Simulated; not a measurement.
# How long does B3LYP take for C4Cl6O4RuSi2?

C4Cl6O4RuSi2 has 17 atoms, and is taken here with a charge of +1 and with spin multiplicity 2. A run at the B3LYP-D4/def2-TZVP level (584 basis functions) finished in 7.5 s, on one NVIDIA H100 GPU and 2 threads of an AMD EPYC 7R13 (Zen 3), building on an earlier run. Every run below took under a minute.

Neighbour distances: Ru–Si 2.46 Å, Ru–C 1.95 Å, Si–Cl 2.08 Å, C–O 1.14 Å. Single points, computed with an electronic-structure code. Settings: def2-TZVP (584 functions); unrestricted; density fitting; core potential. Each run used one NVIDIA H100 GPU and 2 threads of an AMD EPYC 7R13 (Zen 3).

| Method | Energy (hartree) | Wall time | Notes |
| --- | --- | --- | --- |
| LDA | −3874.08977 | 6.5 s | no search from other starts; started from an earlier run |
| PBE-D4 | −3887.09066 | 6.5 s | no search from other starts; started from an earlier run |
| r²SCAN-D4 | −3888.51646 | 8.5 s | no search from other starts; started from an earlier run |
| HF | −3880.30802 | 47 s |  |
| B3LYP-D4 | −3889.07745 | 7.5 s | no search from other starts; started from an earlier run |
| PBE0-D4 | −3887.26291 | 10 s | no search from other starts |
| ωB97M-V | −3888.54460 | 14 s | no search from other starts; started from an earlier run |

No ratio to PBE-D4 is drawn for the higher levels, because of different settings or a start from an earlier run.

The B3LYP-D4 run was launched with `dft run in.yaml --threads 2 --pin off --events-out ev --progress --plain --max-ram 32768MiB --backend cuda --devices 0, --max-vram 18GiB`.

Each time is the wall time of a single run on a shared host, where other jobs can slow it. Other jobs may have used the GPU too. The times of the program are those of a development build of December 2026. Unless noted, its times include a search for a lower state from other starts. Results belong to these settings; their convergence is not shown here.
